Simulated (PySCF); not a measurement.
# What revPBE and PBE0 cost for PbH4S4

PbH4S4 has 9 atoms, and is taken here as neutral and with spin multiplicity 1. A run at the PBE0 level (118 basis functions) took 7.3 s in PySCF, on 2 threads of an Arm Neoverse V1, building on an earlier run. Every run below took under a minute.

Neighbour distances: Pb–S 2.55 Å, S–H 1.35 to 1.36 Å. Single points with forces, run with PySCF 2.14.0. Settings: Pb def2-SVP with ECP60, S def2-SVP, H def2-SVP (118 functions); density fitting; started from an earlier run. Each run used 2 threads of an Arm Neoverse V1.
- revPBE: 8.0 s; energy −1787.39777 hartree, HOMO–LUMO gap 2.01 eV, dipole 0.08 D
- M06-L: 11 s; energy −1787.75049 hartree, HOMO–LUMO gap 2.26 eV, dipole 0.09 D
- HF: 3.9 s; energy −1783.83336 hartree, HOMO–LUMO gap 9.79 eV, dipole 0.09 D
- PBE0: 7.3 s; energy −1787.05047 hartree, HOMO–LUMO gap 3.89 eV, dipole 0.08 D

No ratio to revPBE is drawn for M06-L or PBE0, because of a start from an earlier run.

The PBE0 run was launched with `OMP_NUM_THREADS=2 python run.py`.

Times are wall-clock times, each measured once on a host shared with other jobs, which makes it rough. Results belong to these settings; their convergence is not shown here.
